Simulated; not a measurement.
# What HF and r²SCAN cost for C2H9B3

C2H9B3 (SMILES BCC(B)B) has 14 atoms, and is taken here as neutral and with spin multiplicity 1. A run at the r²SCAN-D4/def2-SVP level (115 basis functions) finished in 2.4 s, on 2 threads of an Arm Neoverse V1.

Neighbour distances: C–C 1.54 Å, B–C 1.57 Å, C–H 1.09 to 1.10 Å, B–H 1.17 Å. Single points, computed with an electronic-structure code. Each one ran with 2 threads of an Arm Neoverse V1.
- r²SCAN-D4 (def2-SVP, 115 functions; no search from other starts): 2.4 s; energy −155.86394 hartree
- HF (STO-3G, 34 functions): 0.16 s; energy −153.12583 hartree

No ratio is drawn from the two times, since the runs differ in settings.

The r²SCAN-D4/def2-SVP run was launched with `dft run input.yaml --threads 2 --pin off --max-ram 4350MiB --events-out events.jsonl --progress --plain --runs-dir runs`.

Times are wall-clock times, each measured once on a shared host, where other jobs can slow it. The times of the program are those of a development build of December 2026. Unless noted, its times include a search for a lower state from other starts. Results belong to these settings; their convergence is not shown here.
